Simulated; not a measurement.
# The cost of calculations on ZnSiH4O2

ZnSiH4O2 (SMILES [OH][Zn][O][SiH3]) has 8 atoms, and is taken here as neutral and with spin multiplicity 3, which need not be its ground state. A run at the PBE0-DH/cc-pVDZ level (109 basis functions) took 7.5 s, on 4 threads of an Arm Neoverse V2. Every run below took under a minute.

Neighbour distances: Zn–O 1.76 Å, Si–O 1.64 Å, Si–H 1.49 to 1.50 Å, O–H 0.96 Å. Single point, run with an electronic-structure code. Settings: def2-TZVPD (210 functions); unrestricted. PBE0 took 48 s on 2 threads of an Arm Neoverse V2. Result: energy −2221.16598 hartree.

Another geometry was used too. Neighbour distances: Zn–O 1.75 to 1.76 Å, Si–O 1.62 Å, Si–H 1.49 Å, O–H 0.96 Å. Single point, computed with an electronic-structure code. Settings: cc-pVDZ (109 functions); unrestricted. PBE0-DH (12 frozen orbitals) took 7.5 s on 4 threads of an Arm Neoverse V2. Result: energy −2221.01708 hartree.

The PBE0-DH/cc-pVDZ run was launched with `dft run in.yaml --threads 4 --pin off --events-out ev --progress --plain --max-ram 10444MiB`.

Each time is the wall time of a single run on a shared host, where other jobs can slow it. The program was a development build of December 2026, and later builds may differ in speed. Unless noted, its times include a search for a lower state from other starts. Results belong to these settings; their convergence is not shown here.
